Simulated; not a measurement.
# How long does HSE06 take for Zr31O64?

The system is a supercell of composition Zr31O64 with a charge of −4 per cell. A run at the HSE06 level (95 atoms, 1×1×1 k mesh) needed 14 s, on one NVIDIA H100 GPU and 4 threads of an AMD EPYC 7R13 (Zen 3), building on an earlier run. Every run below took under a minute.

Cell: 95 atoms, edges of 10.241, 10.241 and 10.568 Å, angles of 90°, 11.67 Å³ per atom. Single points with forces, computed with an electronic-structure code. Settings: no spin polarisation. Hardware for each run: one NVIDIA H100 GPU and 4 threads of an AMD EPYC 7R13 (Zen 3).

| Method | Basis | k mesh | Gap (eV) | Largest force (eV/Å) | Wall time | Notes |
| --- | --- | --- | --- | --- | --- | --- |
| PBE | PAW (an earlier set), 420 eV | 2×2×2 shifted | 4.00 | 0.059 | 8.8 s | started from an earlier run; also populations and analysis of states |
| r²SCAN | PAW (an earlier set), 500 eV | 1×1×1 | 4.44 | 0.125 | 2.5 s |  |
| HSE06 | PAW (an earlier set), 420 eV | 1×1×1 | 5.56 | 0.338 | 14 s | started from an earlier run; also populations and analysis of states |

No ratio to PBE is drawn for r²SCAN or HSE06, since the runs differ in settings.

Each time is the wall time of a single run on a host shared with other jobs, which makes it rough. Other jobs may have used the GPU too. The program was a development build of December 2026, and later builds may differ in speed. Gaps lie between the cell's highest filled and lowest empty level on the k mesh. The results hold for the settings shown, and need not be converged.
